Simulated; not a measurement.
# What PBE and CCSD(T) cost for CH7AlBNO

CH7AlBNO has 12 atoms, and is taken here as neutral and with spin multiplicity 1. A run at the CCSD(T)/def2-TZVPP level (264 basis functions) finished in 2.6 min, on 4 threads of an Arm Neoverse V1. Every run below took under five minutes.

Neighbour distances include: Al–O 2.02 Å, Al–N 1.79 Å, Al–C 1.95 Å, Al–B 2.13 Å. Single points, run with an electronic-structure code. Hardware for each run: 4 threads of an Arm Neoverse V1.

| Method | Basis | Energy (hartree) | Correlation energy (hartree) | HOMO–LUMO gap (eV) | Dipole (D) | Wall time | Notes |
| --- | --- | --- | --- | --- | --- | --- | --- |
| PBE-D4 | def2-TZVPP (264 functions) | −439.25600 | – | 2.50 | 2.45 | 2.5 s | also forces |
| r²SCAN-D4 | def2-TZVPP (264 functions) | −439.50116 | – | 3.13 | 2.44 | 4.6 s | also forces |
| PBE0-D4 | def2-TZVPP (264 functions) | −439.29673 | – | 4.88 | – | 2.8 s |  |
| ωB97M-V | def2-TZVPP (264 functions) | −439.53851 | – | 9.09 | 2.37 | 11 s | also forces |
| ωB97X-V | def2-TZVPP (264 functions) | −439.54119 | – | 9.54 | – | 8.0 s |  |
| B2PLYP | def2-TZVPP (264 functions) | −439.36542 | – | – | – | 5.5 s | 9 frozen orbitals |
| MP2 | def2-QZVPP (508 functions) | −438.81083 | −0.86479 | – | – | 23 s | 9 frozen orbitals |
| CCSD(T) | def2-TZVPP (264 functions) | −438.81209 | −0.88300 | – | – | 2.6 min | 9 frozen orbitals |

With matching settings and hardware, r²SCAN-D4/def2-TZVPP took about 1.9 times as long as PBE-D4/def2-TZVPP, and ωB97M-V/def2-TZVPP about 4.5 times. No ratio to PBE-D4/def2-TZVPP is drawn for the other higher levels, since the runs differ in settings.

The CCSD(T)/def2-TZVPP run was launched with `dft run in.yaml --threads 4 --pin off --events-out ev --progress --plain --max-ram 10444MiB`.

Each time is the wall time of a single run on a host shared with other jobs, which makes it rough. The times of the program are those of a development build of December 2026. Unless noted, its times include a search for a lower state from other starts. Results belong to these settings; their convergence is not shown here.
